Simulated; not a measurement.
# Sn26H33: results and run times by method

Sn26H33 has 59 atoms, and is taken here as neutral and with spin multiplicity 2. A run at the HSE06-D4/def2-SVP level (841 basis functions) took 21 s, on one NVIDIA H100 GPU and 11 threads of an AMD EPYC 7R13 (Zen 3), building on an earlier run.

Neighbour distances: Sn–Sn 2.78 to 2.88 Å, Sn–H 1.71 to 1.73 Å. Single points, computed with an electronic-structure code. Settings: def2-SVP (841 functions); unrestricted; no search from other starts; density fitting; core potential. Each run used one NVIDIA H100 GPU and 11 threads of an AMD EPYC 7R13 (Zen 3).

| Method | Energy (hartree) | Wall time | Notes |
| --- | --- | --- | --- |
| PBE-D4 | −5592.14961 | 7.5 s | started from an earlier run |
| HSE06-D4 | −5592.42432 | 21 s | started from an earlier run |
| PBE0-D4 | −5592.46708 | 15 s |  |

No ratio to PBE-D4 is drawn for HSE06-D4 or PBE0-D4, because of different settings or a start from an earlier run.

The HSE06-D4 run was launched with `dft run in.yaml --threads 11 --pin off --events-out ev --progress --plain --max-ram 166912MiB --backend cuda --devices 0, --max-vram 75GiB`.

Each time is the wall time of a single run on a host shared with other jobs, which makes it rough. The program was a development build of December 2026, and later builds may differ in speed. The results hold for the settings shown, and need not be converged.
